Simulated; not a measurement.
# CH5NSSn at 2 levels of theory: results, times and hardware

CH5NSSn (SMILES N[CH2][Sn][SH]) has 9 atoms, and is taken here as neutral and with spin multiplicity 1. A run at the r²SCAN-D4/def2-SVP level (97 basis functions) needed 1.7 s, on 2 threads of an Arm Neoverse V2. Every run below took under ten seconds.

Neighbour distances include: Sn–S 2.43 Å, Sn–C 2.33 Å, C–N 1.46 Å, S–H 1.33 Å. Single points, run with an electronic-structure code. Hardware for each run: 2 threads of an Arm Neoverse V2.

| Method | Basis | Energy (hartree) | HOMO–LUMO gap (eV) | Wall time | Notes |
| --- | --- | --- | --- | --- | --- |
| r²SCAN-D4 | def2-SVP (97 functions) | −708.16747 | 1.74 | 1.7 s | no search from other starts; core potential |
| HF | STO-3G (51 functions) | −6450.49971 | – | 0.36 s |  |

No cost ratio is given, since the runs differ in settings.

The r²SCAN-D4/def2-SVP run was launched with `dft run input.yaml --threads 2 --pin off --max-ram 5220MiB --events-out events.jsonl --progress --plain --runs-dir runs`.

Times are wall-clock times, each measured once on a host shared with other jobs, which makes it rough. The times of the program are those of a development build of December 2026. Unless noted, its times include a search for a lower state from other starts. Results belong to these settings; their convergence is not shown here.
